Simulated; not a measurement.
# GaSnH5O2: results and run times by method

GaSnH5O2 has 9 atoms, and is taken here as neutral and with spin multiplicity 1. A run at the r²SCAN-D4/def2-SVP level (111 basis functions) finished in 2.4 s, on 2 threads of an Arm Neoverse V1. Every run below took under ten seconds.

Neighbour distances include: Sn–O 2.09 Å, Ga–O 1.77 to 2.11 Å, Sn–H 1.85 Å, Ga–H 1.54 Å. Single points, computed with an electronic-structure code. Each one ran with 2 threads of an Arm Neoverse V1.

| Method | Basis | Energy (hartree) | Wall time | Notes |
| --- | --- | --- | --- | --- |
| r²SCAN-D4 | def2-SVP (111 functions) | −2292.25889 | 2.4 s | no search from other starts; core potential |
| HF | STO-3G (60 functions) | −8014.74281 | 0.68 s |  |

No ratio is drawn from the two times, since the runs differ in settings.

The r²SCAN-D4/def2-SVP run was launched with `dft run input.yaml --threads 2 --pin off --max-ram 4350MiB --events-out events.jsonl --progress --plain --runs-dir runs`.

Times are wall-clock times, each measured once on a host shared with other jobs, which makes it rough. The times of the program are those of a development build of December 2026. Unless noted, its times include a search for a lower state from other starts. Results belong to these settings; their convergence is not shown here.
